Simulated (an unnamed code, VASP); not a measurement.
# How long does r²SCAN take for NbAu3O4?

The system is a crystal of composition NbAu3O4. A relaxation of cell and atoms at the r²SCAN+rVV10 level (8 atoms, 6×6×6 k mesh) took 41 min in VASP, with 1 MPI rank on an AMD EPYC (Zen 5).

Starting cell: 8 atoms, space group I-43m, edges of 5.216 Å, angles of 109.5°, 13.65 Å³ per atom. Relaxation of cell and atoms, run with VASP 6.6.1. Settings: plane waves to 660 eV with PAW (Au, Nb_sv, O); a 6×6×6 k mesh; no spin polarisation. r²SCAN+rVV10 took 41 min with 1 MPI rank on an AMD EPYC (Zen 5). Result: relaxed volume 13.91 Å³/atom, no gap.

The time of r²SCAN+rVV10 includes a first relaxation with PBE, which took 8.6 min.

Starting cell: 8 atoms, space group P1, edges of 5.230, 5.148 and 5.220 Å, angles of 109.4°, 109.3° and 109.7°, 13.53 Å³ per atom. Relaxation of cell and atoms, computed with the unnamed code. Settings: plane waves to 420 eV with PAW; a 4×4×4 k mesh; no spin polarisation; PBEsol. Result: relaxed volume 15.05 Å³/atom, gap 0.60 eV.

Each step of the r²SCAN+rVV10 run was launched with `mpirun -np 1 vasp_std > vasp.out`.

Times are wall-clock times, each measured once on a host shared with other jobs, which makes it rough. Gaps are read on the k mesh, which can miss the band edges. The results hold for the settings shown, and need not be converged.
